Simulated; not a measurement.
# How long does r²SCAN take for GaSi2H2ClF2?

GaSi2H2ClF2 has 8 atoms, and is taken here as neutral and with spin multiplicity 1. A run at the r²SCAN-D4/def2-SVP level (124 basis functions) needed 1.6 s, on 2 threads of an Intel Xeon 6975P-C (Granite Rapids).

Neighbour distances include: Ga–F 1.90 Å, Si–Cl 2.06 Å, Si–Si 2.32 Å, Si–F 1.68 Å. No bond of normal length joins Si2H2ClF and GaF, which come within 2.56 Å. Single points, run with an electronic-structure code. Each one ran with 2 threads of an Intel Xeon 6975P-C (Granite Rapids).
- r²SCAN-D4 (def2-SVP, 124 functions; no search from other starts): 1.6 s; energy −3164.12979 hartree, HOMO–LUMO gap 2.27 eV
- HF (STO-3G, 57 functions): 1.2 s; energy −3123.87832 hartree

No ratio is drawn from the two times, since the runs differ in settings.

The r²SCAN-D4/def2-SVP run was launched with `dft run input.yaml --threads 2 --pin off --max-ram 4350MiB --events-out events.jsonl --progress --plain --runs-dir runs`.

Times are wall-clock times, each measured once on a host shared with other jobs, which makes it rough. The program was a development build of December 2026, and later builds may differ in speed. Unless noted, its times include a search for a lower state from other starts. Results belong to these settings; their convergence is not shown here.
